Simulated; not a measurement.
The cost of calculations on C3H2Cl3F

C3H2Cl3F (SMILES FC(Cl)(Cl)C=CCl) has 9 atoms, and is taken here as neutral and with spin multiplicity 1. A run at the CCSD(T)/def2-SVP level (120 basis functions) took 17 s, on 2 threads of an Intel Xeon at 2.7 GHz. Every run below took under a minute.

Neighbour distances: C–Cl 1.72 to 1.81 Å, C–F 1.35 Å, C–C 1.35 to 1.49 Å, C–H 1.10 Å. Single points, computed with an electronic-structure code. Hardware for each run: 2 threads of an Intel Xeon at 2.7 GHz.

Method   Basis                       Energy (hartree)  Correlation energy (hartree)  HOMO–LUMO gap (eV)  Dipole (D)  Wall time  Notes
PBE0     def2-SVPD (180 functions)   −1594.68760       –                             6.52                0.88        7.2 s      also forces
MP2      def2-TZVPP (278 functions)  −1594.08066       −1.29657                      –                   –           12 s       19 frozen orbitals
CCSD(T)  def2-SVP (120 functions)    −1593.12157       −1.07057                      –                   –           17 s       19 frozen orbitals

No ratio to PBE0/def2-SVPD is drawn for MP2/def2-TZVPP or CCSD(T)/def2-SVP, since the runs differ in settings.

Another geometry was used too. Neighbour distances: C–Cl 1.70 to 1.79 Å, C–F 1.35 Å, C–C 1.33 to 1.48 Å, C–H 1.08 Å. Single point, run with an electronic-structure code. Settings: def2-SVP (120 functions); no search from other starts. r²SCAN-D4 took 1.9 s on 2 threads of an Intel Xeon at 2.7 GHz. Result: energy −1595.14320 hartree.

The CCSD(T)/def2-SVP run was launched with:
    dft run input.yaml --threads 2 --pin off --max-ram 4350MiB --events-out events.jsonl --progress --plain --runs-dir runs

Times are wall-clock times, each measured once on a shared host, where other jobs can slow it. The times of the program are those of a development build of December 2026. Unless noted, its times include a search for a lower state from other starts. Results belong to these settings; their convergence is not shown here.
